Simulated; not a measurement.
# Ba4As at 2 levels of theory: results, times and hardware

The system is a periodic cell of composition Ba4As. A run at the r²SCAN level (5 atoms, 6×6×6 k mesh) finished in 2.1 min, on 1 thread of an Intel Xeon 6975P-C (Granite Rapids). Every run below took under five minutes.

Cell: 5 atoms, edges of 6.556 Å, angles of 89.9°, 56.36 Å³ per atom. Single points with forces, stress, bands on a path, DOS, Bader charges, populations and fields on a grid, run with an electronic-structure code. Settings: a 6×6×6 k mesh; no spin polarisation. Each run used 1 thread of an Intel Xeon 6975P-C (Granite Rapids).

| Method | Basis | Gap (eV) | Pressure (GPa) | Wall time |
| --- | --- | --- | --- | --- |
| PBE | PAW, 420 eV | none | 0.0 | 84 s |
| r²SCAN | PAW, 500 eV | none | 0.1 | 2.1 min |

No ratio is drawn from the two times, since the runs differ in settings.

The r²SCAN run was launched with `dft run input.yaml --threads 1 --pin off --max-ram 2560MiB --backend cpu --events-out ev --progress --plain --runs-dir out`.

Each time is the wall time of a single run on a host shared with other jobs, which makes it rough. The times of the program are those of a development build of December 2026. Results belong to these settings; their convergence is not shown here.
